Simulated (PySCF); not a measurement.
# How long does PBE0 take for ReH2O4?

ReH2O4 has 7 atoms, and is taken here with a charge of −1 and with spin multiplicity 1. A run at the PBE0 level (98 basis functions) needed 3.9 s in PySCF, on 2 threads of an Arm Neoverse V2, building on an earlier run. Every run below took under ten seconds.

Neighbour distances: Re–O 1.73 to 1.94 Å, O–H 1.00 Å. Single points with forces, run with PySCF 2.14.0. Settings: Re def2-SVP with ECP60, O def2-SVP, H def2-SVP (98 functions); density fitting; started from an earlier run. Hardware for each run: 2 threads of an Arm Neoverse V2.

| Method | Energy (hartree) | HOMO–LUMO gap (eV) | Wall time |
| --- | --- | --- | --- |
| PBE | −380.09201 | 2.11 | 4.2 s |
| HF | −377.95785 | 11.69 | 1.9 s |
| CAM-B3LYP | −380.16838 | 7.04 | 5.2 s |
| PBE0 | −379.98787 | 4.38 | 3.9 s |

No ratio to PBE is drawn for CAM-B3LYP or PBE0, because of a start from an earlier run. The highest filled level lies above zero in at least one run, where the extra charge is then held only by the finite basis.

The PBE0 run was launched with `OMP_NUM_THREADS=2 python run.py`.

Times are wall-clock times, each measured once on a host shared with other jobs, which makes it rough. Results belong to these settings; their convergence is not shown here.
